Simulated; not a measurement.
# CH10AlO3Si: results and run times by method

CH10AlO3Si has 16 atoms, and is taken here as neutral and with spin multiplicity 2. A run at the CCSD(T)/def2-TZVPP level (348 basis functions) took 30 s, on one NVIDIA H100 GPU and 4 threads of an AMD EPYC 7R13 (Zen 3). Every run below took under a minute.

Neighbour distances include: Si–O 1.65 Å, Al–O 1.84 to 1.87 Å, Al–C 1.97 Å, Si–H 1.48 to 1.49 Å. No bond of normal length joins CH7AlO2Si and H3O, which come within 1.24 Å. The geometry comes from a search for a transition state. Single points, computed with an electronic-structure code. Settings: unrestricted.

| Method | Basis | Energy (hartree) | Correlation energy (hartree) | Wall time | Hardware | Notes |
| --- | --- | --- | --- | --- | --- | --- |
| BLYP-D4 | def2-TZVPP (348 functions) | −801.90234 | – | 4.6 s | 1 × NVIDIA H100 + 4 threads, AMD EPYC 7R13 (Zen 3) |  |
| PBE-D4 | def2-TZVPP (348 functions) | −801.36719 | – | 5.5 s | 1 × NVIDIA H100 + 4 threads, AMD EPYC 7R13 (Zen 3) |  |
| B97M-V | def2-TZVPP (348 functions) | −801.73811 | – | 6.0 s | 1 × NVIDIA H100 + 4 threads, AMD EPYC 7R13 (Zen 3) |  |
| r²SCAN-D4 | def2-TZVPP (348 functions) | −801.76871 | – | 6.0 s | 1 × NVIDIA H100 + 4 threads, AMD EPYC 7R13 (Zen 3) |  |
| HF | STO-3G (48 functions) | −789.39286 | – | 0.35 s | 4 threads, AMD EPYC 7R13 (Zen 3) |  |
| B3LYP-D4 | def2-TZVPP (348 functions) | −802.02431 | – | 3.1 s | 1 × NVIDIA H100 + 4 threads, AMD EPYC 7R13 (Zen 3) |  |
| PBE0-D4 | def2-TZVPP (348 functions) | −801.42676 | – | 7.0 s | 1 × NVIDIA H100 + 4 threads, AMD EPYC 7R13 (Zen 3) |  |
| ωB97M-V | def2-TZVPP (348 functions) | −801.79678 | – | 3.9 s | 1 × NVIDIA H100 + 4 threads, AMD EPYC 7R13 (Zen 3) |  |
| B2PLYP | def2-TZVPP (348 functions) | −801.52412 | – | 3.6 s | 1 × NVIDIA H100 + 4 threads, AMD EPYC 7R13 (Zen 3) | 14 frozen orbitals |
| MP2 | def2-QZVPP (668 functions) | −800.62562 | −1.23889 | 5.5 s | 1 × NVIDIA H100 + 4 threads, AMD EPYC 7R13 (Zen 3) | 14 frozen orbitals |
| RPA@PBE | def2-TZVPP (348 functions) | −801.15613 | −1.88190 | 6.5 s | 1 × NVIDIA H100 + 4 threads, AMD EPYC 7R13 (Zen 3) | 14 frozen orbitals |
| CCSD(T) | def2-TZVPP (348 functions) | −800.59596 | −1.23922 | 30 s | 1 × NVIDIA H100 + 4 threads, AMD EPYC 7R13 (Zen 3) | 14 frozen orbitals |

No ratio to PBE-D4/def2-TZVPP is drawn for the higher levels, because of different settings or searches for a lower state.

The CCSD(T)/def2-TZVPP run was launched with `dft run in.yaml --threads 4 --pin off --events-out ev --progress --plain --max-ram 66560MiB --backend cuda --devices 0, --max-vram 37GiB`.

Times are wall-clock times, each measured once on a shared host, where other jobs can slow it. Other jobs may have used the GPU too. The times of the program are those of a development build of December 2026. Unless noted, its times include a search for a lower state from other starts. The results hold for the settings shown, and need not be converged.
